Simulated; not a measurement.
# What r²SCAN and PBE0 cost for C4H10Sn

C4H10Sn (SMILES CC[CH2][Sn][CH3]) has 15 atoms, and is taken here as neutral and with spin multiplicity 3, which need not be its ground state. A run at the PBE0/def2-SVPD level (192 basis functions) needed 12 s, on 2 threads of an Arm Neoverse V2.

Neighbour distances: Sn–C 2.21 to 2.22 Å, C–C 1.52 Å, C–H 1.10 to 1.11 Å. Single point, computed with an electronic-structure code. Settings: def2-SVPD (192 functions); unrestricted; core potential. PBE0 took 12 s on 2 threads of an Arm Neoverse V2. Result: energy −372.36422 hartree.

Another geometry was used too. Neighbour distances: Sn–C 2.26 to 2.29 Å, C–C 1.52 to 1.53 Å, C–H 1.09 to 1.10 Å. Single point, run with an electronic-structure code. Settings: def2-SVP (132 functions); unrestricted; no search from other starts; core potential. r²SCAN-D4 took 6.3 s on 2 threads of an Arm Neoverse V2. Result: energy −372.52409 hartree.

The PBE0/def2-SVPD run was launched with `dft run input.yaml --threads 2 --pin off --max-ram 4350MiB --events-out events.jsonl --progress --plain --runs-dir runs`.

Times are wall-clock times, each measured once on a host shared with other jobs, which makes it rough. The times of the program are those of a development build of December 2026. Unless noted, its times include a search for a lower state from other starts. Results belong to these settings; their convergence is not shown here.
